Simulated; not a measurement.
# Timings for GaSiH3SeO: HF and r²SCAN

GaSiH3SeO has 7 atoms, and is taken here as neutral and with spin multiplicity 1. A run at the r²SCAN-D4/def2-SVP level (111 basis functions) finished in 2.5 s, on 2 threads of an Arm Neoverse V1.

Neighbour distances include: Ga–Se 2.88 Å, Si–Se 2.18 Å, Ga–O 2.23 Å, Si–O 1.74 Å. Single points, run with an electronic-structure code. Hardware for each run: 2 threads of an Arm Neoverse V1.

| Method | Basis | Energy (hartree) | Wall time | Notes |
| --- | --- | --- | --- | --- |
| r²SCAN-D4 | def2-SVP (111 functions) | −4692.26792 | 2.5 s | no search from other starts |
| HF | STO-3G (53 functions) | −4635.65782 | 3.3 s |  |

No cost ratio is given, since the runs differ in settings.

The r²SCAN-D4/def2-SVP run was launched with `dft run input.yaml --threads 2 --pin off --max-ram 4350MiB --events-out events.jsonl --progress --plain --runs-dir runs`.

Times are wall-clock times, each measured once on a host shared with other jobs, which makes it rough. The times of the program are those of a development build of December 2026. Unless noted, its times include a search for a lower state from other starts. The results hold for the settings shown, and need not be converged.
